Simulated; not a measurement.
# CH5B2F: results and run times by method

CH5B2F has 9 atoms, and is taken here as neutral and with spin multiplicity 1. A run at the CCSD(T)/def2-TZVPP level (194 basis functions) finished in 43 s, on 2 threads of an Arm Neoverse V2.

Neighbour distances include: C–F 1.39 Å, B–C 1.57 Å, B–B 1.63 Å, C–H 1.08 Å. Single points, run with an electronic-structure code. Settings: def2-TZVPP (194 functions). Each one ran with 2 threads of an Arm Neoverse V2.

| Method | Energy (hartree) | Correlation energy (hartree) | HOMO–LUMO gap (eV) | Wall time | Notes |
| --- | --- | --- | --- | --- | --- |
| PBE-D4 | −190.43587 | – | – | 1.4 s |  |
| r²SCAN-D4 | −190.56755 | – | – | 2.9 s |  |
| B3LYP-D4 | −190.68741 | – | – | 2.1 s |  |
| PBE0-D4 | −190.45548 | – | 6.63 | 2.0 s |  |
| ωB97M-V | −190.58621 | – | – | 6.0 s |  |
| CCSD(T) | −190.28293 | −0.70498 | – | 43 s | 4 frozen orbitals |

On like hardware and at like settings, r²SCAN-D4 took about 2.0 times as long as PBE-D4, ωB97M-V about 4.1 times and CCSD(T) about 30 times.

The CCSD(T) run was launched with `dft run in.yaml --threads 2 --pin off --events-out ev --progress --plain --max-ram 4352MiB`.

Times are wall-clock times, each measured once on a shared host, where other jobs can slow it. The times of the program are those of a development build of December 2026. Unless noted, its times include a search for a lower state from other starts. Results belong to these settings; their convergence is not shown here.
